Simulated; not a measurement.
# C6H6N2Si: results and run times by method

C6H6N2Si (SMILES C#Cc1ncc([SiH3])cn1) has 15 atoms, and is taken here as neutral and with spin multiplicity 1. A run at the CCSD(T)/def2-SVP level (160 basis functions) finished in 99 s, on 2 threads of an Arm Neoverse V1. Every run below took under five minutes.

Neighbour distances include: Si–C 1.88 Å, C–N 1.33 to 1.34 Å, C–C 1.21 to 1.44 Å, Si–H 1.49 Å. Single points, run with an electronic-structure code. Each one ran with 2 threads of an Arm Neoverse V1.

| Method | Basis | Energy (hartree) | Correlation energy (hartree) | Wall time | Notes |
| --- | --- | --- | --- | --- | --- |
| MP2 | def2-TZVPP (374 functions) | −630.01480 | −1.42590 | 26 s | 13 frozen orbitals |
| CCSD(T) | def2-SVP (160 functions) | −629.38227 | −1.27518 | 99 s | 13 frozen orbitals |

No cost ratio is given, since the runs differ in settings.

Another geometry was used too. Neighbour distances include: Si–C 1.88 Å, C–N 1.32 to 1.33 Å, C–C 1.20 to 1.42 Å, Si–H 1.46 Å. Single point, computed with an electronic-structure code. Settings: def2-SVP (160 functions); no search from other starts. r²SCAN-D4 took 4.5 s on 2 threads of an Arm Neoverse V1. Result: energy −630.58879 hartree, HOMO–LUMO gap 3.56 eV.

The CCSD(T)/def2-SVP run was launched with `dft run input.yaml --threads 2 --pin off --max-ram 5220MiB --events-out events.jsonl --progress --plain --runs-dir runs`.

Times are wall-clock times, each measured once on a shared host, where other jobs can slow it. The times of the program are those of a development build of December 2026. Unless noted, its times include a search for a lower state from other starts. Results belong to these settings; their convergence is not shown here.
